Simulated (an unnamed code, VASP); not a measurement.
# TiPbS3: results and run times by method

The system is a crystal of composition TiPbS3. A run at the HSE06 level (5 atoms, 4×4×4 k mesh) took 30 min in VASP, with 2 MPI ranks on an AMD EPYC 7R43 (Zen 3).

Cell: 5 atoms, space group Pm-3m, edges of 4.758 Å, angles of 90°, 21.54 Å³ per atom. Single points, computed with VASP 6.6.1. Settings: plane waves to 520 eV with PAW (Pb_d, S, Ti_sv); no spin polarisation.

| Method | k mesh | Gap (eV) | Pressure (GPa) | Wall time | Hardware | Notes |
| --- | --- | --- | --- | --- | --- | --- |
| r²SCAN | 6×6×6 | none | 0.1 | 4.7 min | 1 MPI rank, virtual AMD Turin | also fields on a grid |
| HSE06 | 4×4×4 | 0.22 | −1.0 | 30 min | 2 MPI ranks, AMD EPYC 7R43 (Zen 3) | PRECFOCK = Fast |

No cost ratio is given, since the runs differ in hardware and settings. The times of r²SCAN and HSE06 include a first step with PBE, which took 85 s and 39 s. A busy host probably lengthened the runs of r²SCAN and HSE06.

Starting cell: 5 atoms, space group Pm-3m, edges of 4.696 Å, angles of 90°, 20.71 Å³ per atom. Relaxation of cell and atoms, computed with the unnamed code. Settings: plane waves to 500 eV with PAW; a 6×6×6 k mesh; no spin polarisation; r²SCAN+rVV10. Result: relaxed volume 21.30 Å³/atom, no gap.

Each step of the HSE06 run was launched with `mpirun -np 2 vasp_std > vasp.out`.

Each time is the wall time of a single run on a host shared with other jobs, which makes it rough. The unnamed code was a development build of December 2026. Gaps are read on the k mesh, which can miss the band edges. Results belong to these settings; their convergence is not shown here.
